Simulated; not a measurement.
# C2H4FNa: results and run times by method

C2H4FNa has 8 atoms, and is taken here as neutral and with spin multiplicity 1. A run at the r²SCAN-D4/def2-SVP level (77 basis functions) finished in 2.4 s, on 1 thread of an Arm Neoverse V1. Every run below took under ten seconds.

Neighbour distances: C–C 1.20 Å, Na–H 1.58 Å, F–H 0.97 Å, C–H 1.05 to 1.06 Å. No bond of normal length joins C2H2, HF and NaH, which come within 1.76 Å. Single points, run with an electronic-structure code. Each run used 1 thread of an Arm Neoverse V1.

| Method | Basis | Energy (hartree) | Wall time | Notes |
| --- | --- | --- | --- | --- |
| r²SCAN-D4 | def2-SVP (77 functions) | −340.29197 | 2.4 s | no search from other starts |
| HF | STO-3G (28 functions) | −334.74489 | 0.14 s |  |

No ratio is drawn from the two times, since the runs differ in settings.

The r²SCAN-D4/def2-SVP run was launched with `dft run input.yaml --threads 1 --pin off --max-ram 2610MiB --events-out events.jsonl --progress --plain --runs-dir runs`.

Times are wall-clock times, each measured once on a shared host, where other jobs can slow it. The times of the program are those of a development build of December 2026. Unless noted, its times include a search for a lower state from other starts. The results hold for the settings shown, and need not be converged.
